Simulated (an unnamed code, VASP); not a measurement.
What PBE and B3LYP cost for Hf

The system is a crystal of composition Hf. A relaxation of cell and atoms at the B3LYP level (1 atom, 5×5×5 k mesh) finished in 22 s in the unnamed code, on one NVIDIA H100 GPU and 2 threads of an AMD EPYC 7R13 (Zen 3).

Starting cell: 1 atom, space group Im-3m, edges of 3.126 Å, angles of 109.5°, 23.52 Å³ per atom. Relaxations of cell and atoms, run with the unnamed code. Settings: no spin polarisation.

Method     Basis        k mesh    Relaxed volume (Å³/atom)  Gap (eV)  Wall time  Hardware                                            Notes
PBE-D4     PAW, 420 eV  10×10×10  21.99                     none      4.3 s      2 threads, Arm Neoverse V1
PBEsol-D4  PAW, 420 eV  10×10×10  21.11                     none      4.6 s      2 threads, Arm Neoverse V1
r²SCAN     PAW, 500 eV  10×10×10  22.18                     none      13 s       1 thread, Arm Neoverse V1                           also fields on a grid
B3LYP      PAW, 420 eV  5×5×5     22.59                     none      22 s       1 × NVIDIA H100 + 2 threads, AMD EPYC 7R13 (Zen 3)
HSE06      PAW, 420 eV  5×5×5     22.29                     none      21 s       1 × NVIDIA H100 + 2 threads, AMD EPYC 7R13 (Zen 3)
PBE0       PAW, 420 eV  5×5×5     23.05                     none      26 s       1 × NVIDIA H100 + 2 threads, AMD EPYC 7R13 (Zen 3)

No ratio to PBE-D4 is drawn for the higher levels, since the runs differ in hardware and settings.

The cell is the same as at the start above. Single points, run with VASP 6.6.1. Settings: plane waves to 520 eV with PAW (Hf_pv); no spin polarisation.

Method  k mesh    Gap (eV)  Pressure (GPa)  Hardware                                               Notes
PBEsol  10×10×10  none      −9.3            1 MPI rank, Intel Xeon 6975P-C (Granite Rapids)
r²SCAN  10×10×10  none      −6.0            1 MPI rank, Intel Xeon 6975P-C (Granite Rapids)
HF      5×5×5     none      2.7             1 MPI rank, AMD EPYC 9R45 (Zen 5)                      also fields on a grid
PBE0    6×6×6     none      −4.1            1 MPI rank, Intel Xeon Platinum 8259CL (Cascade Lake)

Each step of the PBE0 (VASP) run was launched with:
    mpirun -np 1 vasp_std > vasp.out

Times are wall-clock times, each measured once on a shared host, where other jobs can slow it. Other jobs may have used the GPU too. The unnamed code was a development build of December 2026, and later builds may differ in speed. The 5×5×5 mesh is coarse, and a denser one would cost more. The results hold for the settings shown, and need not be converged.
